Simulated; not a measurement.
# How long does B3LYP take for CH6S2Si?

CH6S2Si has 10 atoms, and is taken here with a charge of +1 and with spin multiplicity 2. A run at the B3LYP/6-31G* level (84 basis functions) finished in 29 s, on 1 thread of an Arm Neoverse V2.

Neighbour distances include: S–S 2.06 Å, Si–S 2.14 Å, C–S 1.80 Å, Si–H 1.48 to 1.49 Å. Single points, computed with an electronic-structure code. Settings: unrestricted. Each one ran with 1 thread of an Arm Neoverse V2.

| Method | Basis | Energy (hartree) | Wall time |
| --- | --- | --- | --- |
| HF | 3-21G (60 functions) | −1119.32317 | 2.4 s |
| B3LYP | 6-31G* (84 functions) | −1127.28063 | 29 s |

No ratio is drawn from the two times, since the runs differ in settings.

The B3LYP/6-31G* run was launched with `dft run job.yaml --threads 1 --pin off --max-ram 2610MiB --events-out events.jsonl --progress --plain --runs-dir runs`.

Times are wall-clock times, each measured once on a shared host, where other jobs can slow it. The times of the program are those of a development build of December 2026. Unless noted, its times include a search for a lower state from other starts. The results hold for the settings shown, and need not be converged.
